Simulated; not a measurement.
# What PBE and CCSD(T) cost for CH5InO

CH5InO has 8 atoms, and is taken here as neutral and with spin multiplicity 1. A run at the CCSD(T)/def2-TZVPP level (182 basis functions) needed 58 s, on 2 threads of an Arm Neoverse V2. Every run below took under a minute.

Neighbour distances: In–O 2.03 Å, O–H 0.96 Å, C–H 1.09 Å. No bond of normal length joins InHO and CH4, which come within 2.56 Å. The geometry need not be a minimum. Single points, computed with an electronic-structure code. Settings: core potential. Each one ran with 2 threads of an Arm Neoverse V2.

| Method | Basis | Energy (hartree) | Correlation energy (hartree) | HOMO–LUMO gap (eV) | Wall time | Notes |
| --- | --- | --- | --- | --- | --- | --- |
| LDA | def2-TZVPP (182 functions) | −305.29739 | – | – | 0.90 s |  |
| PBE-D4 | def2-TZVPP (182 functions) | −306.43154 | – | – | 1.6 s |  |
| B97M-V | def2-TZVPP (182 functions) | −306.54401 | – | – | 8.0 s |  |
| r²SCAN-D4 | def2-TZVPP (182 functions) | −306.57074 | – | – | 3.2 s |  |
| B3LYP-D4 | def2-TZVPP (182 functions) | −306.65432 | – | – | 2.2 s |  |
| PBE0-D4 | def2-TZVPP (182 functions) | −306.43252 | – | 5.43 | 2.1 s |  |
| ωB97M-V | def2-TZVPP (182 functions) | −306.45417 | – | – | 7.0 s |  |
| PBE-QIDH | def2-TZVPP (182 functions) | −306.20667 | – | – | 4.3 s | 6 frozen orbitals |
| MP2 | def2-QZVPP (346 functions) | −305.89053 | −0.94195 | – | 12 s | 6 frozen orbitals |
| RPA@PBE | def2-TZVPP (182 functions) | −306.00682 | −1.10773 | – | 5.5 s | 6 frozen orbitals |
| CCSD(T) | def2-TZVPP (182 functions) | −305.69853 | −0.75753 | – | 58 s | 6 frozen orbitals |

With matching settings and hardware, PBE-QIDH/def2-TZVPP took about 2.7 times as long as PBE-D4/def2-TZVPP, RPA@PBE/def2-TZVPP about 3.6 times and CCSD(T)/def2-TZVPP about 37 times. No ratio to PBE-D4/def2-TZVPP is drawn for MP2/def2-QZVPP, since the runs differ in settings.

The CCSD(T)/def2-TZVPP run was launched with `dft run in.yaml --threads 2 --pin off --events-out ev --progress --plain --max-ram 4352MiB`.

Each time is the wall time of a single run on a shared host, where other jobs can slow it. The times of the program are those of a development build of December 2026. Unless noted, its times include a search for a lower state from other starts. The results hold for the settings shown, and need not be converged.
